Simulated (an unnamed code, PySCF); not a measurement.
# How long does CCSD(T) take for C4H8N2?

C4H8N2 (SMILES [H]N=CCCC=N[H]) has 14 atoms, and is taken here as neutral and with spin multiplicity 1. A run at the CCSD(T)/def2-SVP level (124 basis functions) took 21 s in the unnamed code, on 2 threads of an Intel Xeon at 2.7 GHz.

Neighbour distances: C–N 1.25 Å, C–C 1.49 to 1.53 Å, N–H 1.02 Å, C–H 1.09 to 1.10 Å. NMR calculations, run with PySCF 2.14.0 (with in-house routines). Settings: density fitting. Each run used 1 thread of an Arm Neoverse V2.

| Method | Basis | Mean C shielding (ppm) | Mean H shielding (ppm) | HOMO–LUMO gap (eV) | Notes |
| --- | --- | --- | --- | --- | --- |
| B97-D | pcSseg-1 (142 functions) | 76.5 | 25.67 | 4.35 |  |
| PBE | ANO-RCC-VDZP (124 functions) | 81.8 | 25.34 | 4.30 | also field gradients and a triplet excitation |
| LC-ωPBE | pcSseg-1 (142 functions) | 81.7 | 25.65 | 12.18 |  |
| PBE0 | pcSseg-1 (142 functions) | 79.0 | 25.51 | 6.91 | also field gradients |

Another geometry was used too. Neighbour distances: C–N 1.27 Å, C–C 1.50 to 1.53 Å, N–H 1.03 Å, C–H 1.10 to 1.11 Å. Single points, computed with the unnamed code. Hardware for each run: 2 threads of an Intel Xeon at 2.7 GHz.

| Method | Basis | Energy (hartree) | Correlation energy (hartree) | Wall time | Notes |
| --- | --- | --- | --- | --- | --- |
| MP2 | def2-TZVPP (298 functions) | −266.16032 | −1.07001 | 12 s | 6 frozen orbitals |
| CCSD(T) | def2-SVP (124 functions) | −265.75628 | −0.96655 | 21 s | 6 frozen orbitals |

No ratio is drawn from the two times, since the runs differ in settings.

Neighbour distances: C–N 1.25 Å, C–C 1.49 to 1.53 Å, N–H 1.02 Å, C–H 1.09 to 1.10 Å. Single point, computed with the unnamed code. Settings: def2-SVP (124 functions); no search from other starts. r²SCAN-D4 took 2.0 s on 2 threads of an Intel Xeon at 2.7 GHz. Result: energy −266.34163 hartree.

The CCSD(T)/def2-SVP run was launched with `dft run input.yaml --threads 2 --pin off --max-ram 5220MiB --events-out events.jsonl --progress --plain --runs-dir runs`.

Times are wall-clock times, each measured once on a host shared with other jobs, which makes it rough. The times of the unnamed code are those of a development build of December 2026. Unless noted, its times include a search for a lower state from other starts. Results belong to these settings; their convergence is not shown here.
